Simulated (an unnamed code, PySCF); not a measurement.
# C7H7FO: results and run times by method

C7H7FO (SMILES COc1ccc(F)cc1) has 16 atoms, and is taken here as neutral and with spin multiplicity 1. A run at the MP2/def2-TZVPP level (377 basis functions) finished in 31 s in the unnamed code, on 2 threads of an Arm Neoverse V2.

Neighbour distances: C–F 1.34 Å, C–O 1.35 to 1.41 Å, C–C 1.38 to 1.39 Å, C–H 1.08 to 1.10 Å. NMR calculations, run with PySCF 2.14.0 (with in-house routines). Settings: pcSseg-2 (422 functions); density fitting. Each run used 2 threads of an AMD EPYC.

| Method | Mean C shielding (ppm) | Mean H shielding (ppm) | HOMO–LUMO gap (eV) | Notes |
| --- | --- | --- | --- | --- |
| KT3 | 66.1 | 26.08 | 4.05 |  |
| B97-2 | 61.1 | 25.98 | 5.62 |  |
| PBE0 | 59.4 | 25.83 | 5.89 | also field gradients and fields on a grid |
| ωB97X-D | 58.1 | 25.92 | 9.36 |  |

Another geometry was used too. Neighbour distances: C–F 1.34 Å, C–O 1.35 to 1.40 Å, C–C 1.39 to 1.40 Å, C–H 1.09 to 1.10 Å. Single points, run with the unnamed code. Hardware for each run: 2 threads of an Arm Neoverse V2.

| Method | Basis | Energy (hartree) | Correlation energy (hartree) | Wall time | Notes |
| --- | --- | --- | --- | --- | --- |
| MP2 | def2-TZVPP (377 functions) | −445.19756 | −1.59159 | 31 s | 9 frozen orbitals |
| CCSD(T) | def2-SVP (161 functions) | −444.47474 | −1.37853 | 2.5 min | 9 frozen orbitals |

No cost ratio is given, since the runs differ in settings.

Another geometry was used too. Neighbour distances: C–F 1.35 Å, C–O 1.36 to 1.41 Å, C–C 1.38 to 1.40 Å, C–H 1.08 to 1.09 Å. Single point, run with the unnamed code. Settings: def2-SVP (161 functions); no search from other starts. r²SCAN-D4 took 5.4 s on 2 threads of an Arm Neoverse V2. Result: energy −445.43929 hartree, HOMO–LUMO gap 4.34 eV.

The MP2/def2-TZVPP run was launched with `dft run input.yaml --threads 2 --pin off --max-ram 5220MiB --events-out events.jsonl --progress --plain --runs-dir runs`.

Each time is the wall time of a single run on a host shared with other jobs, which makes it rough. The unnamed code was a development build of December 2026, and later builds may differ in speed. Unless noted, its times include a search for a lower state from other starts. The results hold for the settings shown, and need not be converged.
